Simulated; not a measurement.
# The cost of calculations on CH3FOS2

CH3FOS2 (SMILES OCSSF) has 8 atoms, and is taken here as neutral and with spin multiplicity 1. A run at the r²SCAN-D4/def2-SVP level (93 basis functions) took 2.9 s, on 1 thread of an Arm Neoverse V2. Every run below took under ten seconds.

Neighbour distances include: S–S 1.98 Å, S–F 1.69 Å, C–S 1.87 Å, C–O 1.37 Å. Single points, computed with an electronic-structure code. Hardware for each run: 1 thread of an Arm Neoverse V2.
- r²SCAN-D4 (def2-SVP, 93 functions; no search from other starts): 2.9 s; energy −1010.75107 hartree
- HF (STO-3G, 36 functions): 0.22 s; energy −997.32740 hartree

No ratio is drawn from the two times, since the runs differ in settings.

The r²SCAN-D4/def2-SVP run was launched with `dft run input.yaml --threads 1 --pin off --max-ram 2610MiB --events-out events.jsonl --progress --plain --runs-dir runs`.

Each time is the wall time of a single run on a host shared with other jobs, which makes it rough. The times of the program are those of a development build of December 2026. Unless noted, its times include a search for a lower state from other starts. Results belong to these settings; their convergence is not shown here.
